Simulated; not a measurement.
# The cost of calculations on C5H6BF2N

C5H6BF2N (SMILES N#CC1CCC1B(F)F) has 15 atoms, and is taken here as neutral and with spin multiplicity 1. A run at the r²SCAN-D4/def2-SVP level (156 basis functions) needed 2.0 s, on 4 threads of an Arm Neoverse V2. Every run below took under ten seconds.

Neighbour distances include: B–F 1.31 to 1.32 Å, C–N 1.14 Å, C–C 1.44 to 1.57 Å, B–C 1.58 Å. Single points, run with an electronic-structure code. Each one ran with 4 threads of an Arm Neoverse V2.

| Method | Basis | Energy (hartree) | Wall time | Notes |
| --- | --- | --- | --- | --- |
| r²SCAN-D4 | def2-SVP (156 functions) | −472.91080 | 2.0 s | no search from other starts |
| HF | STO-3G (51 functions) | −464.82154 | 0.20 s |  |

No cost ratio is given, since the runs differ in settings.

The r²SCAN-D4/def2-SVP run was launched with `dft run input.yaml --threads 4 --pin off --max-ram 7830MiB --events-out events.jsonl --progress --plain --runs-dir runs`.

Times are wall-clock times, each measured once on a shared host, where other jobs can slow it. The program was a development build of December 2026, and later builds may differ in speed. Unless noted, its times include a search for a lower state from other starts. Results belong to these settings; their convergence is not shown here.
